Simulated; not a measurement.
# Timings for La4As3: PBE and r²SCAN

The system is a crystal of composition La4As3. A run at the r²SCAN level (14 atoms, 5×5×5 k mesh) needed 2.2 min, on 1 thread of an Intel Xeon Platinum 8259CL (Cascade Lake). Every run below took under five minutes.

Cell: 14 atoms, space group I-43d, edges of 7.981 Å, angles of 109.5°, 27.96 Å³ per atom. Single points with forces, stress, populations and field gradients, computed with an electronic-structure code. Settings: a 5×5×5 k mesh; no spin polarisation. Hardware for each run: 1 thread of an Intel Xeon Platinum 8259CL (Cascade Lake).
- PBE (plane waves to 420 eV with PAW): 72 s; no gap, pressure 0.2 GPa, largest force 0.005 eV/Å
- r²SCAN (plane waves to 500 eV with PAW): 2.2 min; no gap, pressure 0.2 GPa, largest force 0.012 eV/Å

No ratio is drawn from the two times, since the runs differ in settings.

The r²SCAN run was launched with `dft run input.yaml --threads 1 --pin off --max-ram 2560MiB --backend cpu --events-out ev --progress --plain --runs-dir out`.

Times are wall-clock times, each measured once on a host shared with other jobs, which makes it rough. The times of the program are those of a development build of December 2026. Results belong to these settings; their convergence is not shown here.
